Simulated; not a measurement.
K2PtTe2 at 2 levels of theory: results, times and hardware

The system is a crystal of composition K2PtTe2. A relaxation of cell and atoms at the r²SCAN+rVV10 level (10 atoms, 6×6×6 k mesh) finished in 5.7 min, on 4 threads of an Arm Neoverse V1. Every run below took under ten minutes.

Starting cell: 10 atoms, space group Ibam, edges of 8.590, 8.590 and 6.898 Å, angles of 113.7°, 113.7° and 109.9°, 34.20 Å³ per atom. Relaxation of cell and atoms, computed with an electronic-structure code. Settings: plane waves to 500 eV with PAW; a 6×6×6 k mesh; no spin polarisation. r²SCAN+rVV10 took 5.7 min on 4 threads of an Arm Neoverse V1. Result: relaxed volume 34.17 Å³/atom, no gap.

Starting cell: 10 atoms, edges of 8.363, 8.363 and 6.614 Å, angles of 113.3°, 113.3° and 107.8°, 32.66 Å³ per atom. Relaxation of cell and atoms, computed with an electronic-structure code. Settings: plane waves to 420 eV with PAW; a 4×4×4 k mesh; no spin polarisation. PBEsol took 3.3 min on 4 threads of an Arm Neoverse V1. Result: relaxed volume 34.20 Å³/atom, gap 0.05 eV.

The r²SCAN+rVV10 run was launched with:
    dft run input.yaml --threads 4 --pin off --max-ram 4608MiB --backend cpu --events-out ev --progress --plain --runs-dir out

Times are wall-clock times, each measured once on a host shared with other jobs, which makes it rough. The times of the program are those of a development build of December 2026. Gaps are read on the k mesh, which can miss the band edges. The results hold for the settings shown, and need not be converged.
